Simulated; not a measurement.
What PBE and CCSD(T) cost for C4H9N

C4H9N (SMILES C=CNCC) has 14 atoms, and is taken here as neutral and with spin multiplicity 1. A run at the CCSD(T)/def2-TZVPP level (281 basis functions) needed 4.9 s, on one NVIDIA H100 GPU and 2 threads of an AMD EPYC 7R13 (Zen 3).

Neighbour distances: C–N 1.38 to 1.45 Å, C–C 1.33 to 1.52 Å, N–H 1.01 Å, C–H 1.08 to 1.09 Å. Single points, run with an electronic-structure code. Hardware for each run: one NVIDIA H100 GPU and 2 threads of an AMD EPYC 7R13 (Zen 3).

Method     Basis                       Energy (hartree)  Correlation energy (hartree)  HOMO–LUMO gap (eV)  Dipole (D)  Wall time  Notes
PBE-D4     def2-TZVPP (281 functions)  −212.37047        –                             4.64                1.71        2.5 s      also forces
r²SCAN-D4  def2-TZVPP (281 functions)  −212.52034        –                             5.08                1.74        2.9 s      also forces
PBE0-D4    def2-TZVPP (281 functions)  −212.39718        –                             6.75                –           2.2 s
ωB97M-V    def2-TZVPP (281 functions)  −212.53756        –                             10.57               1.64        5.5 s      also forces
ωB97X-V    def2-TZVPP (281 functions)  −212.58573        –                             11.09               –           3.9 s
B2PLYP     def2-TZVPP (281 functions)  −212.45430        –                             –                   –           2.9 s      5 frozen orbitals
MP2        def2-QZVPP (555 functions)  −212.17297        −0.94801                      –                   –           4.8 s      5 frozen orbitals
CCSD(T)    def2-TZVPP (281 functions)  −212.19072        −0.97586                      –                   –           4.9 s      5 frozen orbitals

No ratio to PBE-D4/def2-TZVPP is drawn for the higher levels, because of different settings or a GPU on a shared host.

The CCSD(T)/def2-TZVPP run was launched with:
    dft run in.yaml --threads 2 --pin off --events-out ev --progress --plain --max-ram 22528MiB --backend cuda --devices 0, --max-vram 18GiB

Each time is the wall time of a single run on a shared host, where other jobs can slow it. Other jobs may have used the GPU too. The times of the program are those of a development build of December 2026. Unless noted, its times include a search for a lower state from other starts. Results belong to these settings; their convergence is not shown here.
